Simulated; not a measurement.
# BH3OBr: results and run times by method

BH3OBr has 6 atoms, and is taken here with a charge of +1 and with spin multiplicity 1. A run at the CCSD(T)/def2-TZVPP level (152 basis functions) needed 25 s, on 2 threads of an Arm Neoverse V2. Every run below took under a minute.

Neighbour distances include: B–Br 2.13 Å, B–O 1.29 Å, Br–H 1.44 Å, O–H 0.96 Å. Single points, run with an electronic-structure code. Settings: def2-TZVPP (152 functions). Hardware for each run: 2 threads of an Arm Neoverse V2.
- PBE-D4: 1.2 s; energy −2675.30627 hartree
- r²SCAN-D4: 2.7 s; energy −2675.74418 hartree
- B3LYP-D4: 1.9 s; energy −2675.85314 hartree
- PBE0-D4: 1.6 s; energy −2675.39973 hartree, HOMO–LUMO gap 8.94 eV
- ωB97M-V: 5.5 s; energy −2675.62868 hartree
- CCSD(T) (11 frozen orbitals): 25 s; energy −2674.16743 hartree, correlation energy −0.65488 hartree

With matching settings and hardware, r²SCAN-D4 took about 2.1 times as long as PBE-D4, ωB97M-V about 4.4 times and CCSD(T) about 20 times.

The CCSD(T) run was launched with `dft run in.yaml --threads 2 --pin off --events-out ev --progress --plain --max-ram 4352MiB`.

Each time is the wall time of a single run on a host shared with other jobs, which makes it rough. The program was a development build of December 2026, and later builds may differ in speed. Unless noted, its times include a search for a lower state from other starts. Results belong to these settings; their convergence is not shown here.
